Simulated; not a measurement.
# Timings for C4H6FGa: r²SCAN, CCSD(T) and more

C4H6FGa (SMILES C#C[CH2][Ga]([CH3])[F]) has 12 atoms, and is taken here as neutral and with spin multiplicity 1. A run at the CCSD(T)/def2-SVP level (132 basis functions) finished in 28 s, on 2 threads of an Intel Xeon Platinum 8259CL (Cascade Lake). Every run below took under a minute.

Neighbour distances: Ga–F 1.77 Å, Ga–C 1.95 to 1.98 Å, C–C 1.21 to 1.45 Å, C–H 1.07 to 1.10 Å. Single points, run with an electronic-structure code. Hardware for each run: 2 threads of an Intel Xeon Platinum 8259CL (Cascade Lake).

| Method | Basis | Energy (hartree) | Correlation energy (hartree) | Wall time | Notes |
| --- | --- | --- | --- | --- | --- |
| MP2 | def2-TZVPP (287 functions) | −2178.87335 | −1.12755 | 12 s | 14 frozen orbitals |
| CCSD(T) | def2-SVP (132 functions) | −2178.19151 | −0.99410 | 28 s | 14 frozen orbitals |

No cost ratio is given, since the runs differ in settings.

Another geometry was used too. Neighbour distances: Ga–F 1.78 Å, Ga–C 2.05 to 2.08 Å, C–C 1.20 to 1.43 Å, C–H 1.05 to 1.10 Å. Single point, run with an electronic-structure code. Settings: def2-SVP (132 functions); no search from other starts. r²SCAN-D4 took 2.2 s on 2 threads of an Intel Xeon Platinum 8259CL (Cascade Lake). Result: energy −2180.12192 hartree, HOMO–LUMO gap 4.67 eV.

The CCSD(T)/def2-SVP run was launched with `dft run input.yaml --threads 2 --pin off --max-ram 5220MiB --events-out events.jsonl --progress --plain --runs-dir runs`.

Each time is the wall time of a single run on a host shared with other jobs, which makes it rough. The times of the program are those of a development build of December 2026. Unless noted, its times include a search for a lower state from other starts. The results hold for the settings shown, and need not be converged.
